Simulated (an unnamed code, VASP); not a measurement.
# How long does HSE06 take for NiAl32O48?

The system is a supercell of composition NiAl32O48. A run at the HSE06 level (81 atoms, 1×1×1 k mesh) finished in 62 s in the unnamed code, on 8 threads of an Arm Neoverse V2.

Cell: 81 atoms, edges of 10.361 Å, angles of 55.3°, 8.65 Å³ per atom. Single points with forces, computed with the unnamed code. Settings: no spin polarisation. Each one ran with 8 threads of an Arm Neoverse V2.

| Method | Basis | k mesh | Gap (eV) | Largest force (eV/Å) | Wall time |
| --- | --- | --- | --- | --- | --- |
| PBE | PAW (an earlier set), 420 eV | 1×1×1 shifted | 2.43 | 0.038 | 7.2 s |
| r²SCAN | PAW (an earlier set), 500 eV | 1×1×1 | 2.63 | 0.258 | 8.3 s |
| HSE06 | PAW (an earlier set), 420 eV | 1×1×1 | 3.79 | 0.285 | 62 s |

No ratio to PBE is drawn for r²SCAN or HSE06, since the runs differ in settings.

Cell: 81 atoms, edges of 10.361 Å, angles of 55.3°, 8.65 Å³ per atom. Its atoms' positions may differ from those above. Single points with forces and stress, computed with VASP 6.6.1. Settings: plane waves to 520 eV with PAW (Al, Ni, O); a 1×1×1 k mesh; no spin polarisation.

| Method | Gap (eV) | Pressure (GPa) | Largest force (eV/Å) | Notes |
| --- | --- | --- | --- | --- |
| PBE | 2.18 | 4.3 | 0.040 |  |
| HSE06 | 3.76 | −4.1 | 0.256 | PRECFOCK = Fast; also fields on a grid |

From PBE to HSE06 the gap goes from 2.18 to 3.76 eV.

The HSE06 (unnamed code) run was launched with `dft run input.yaml --threads 8 --pin off --max-ram 19783MiB --backend cpu --events-out ev --progress --plain --runs-dir out`.

Each time is the wall time of a single run on a shared host, where other jobs can slow it. The times of the unnamed code are those of a development build of December 2026. Gaps lie between the cell's highest filled and lowest empty level on the k mesh. The 1×1×1 mesh is coarse, and a denser one would cost more. Results belong to these settings; their convergence is not shown here.
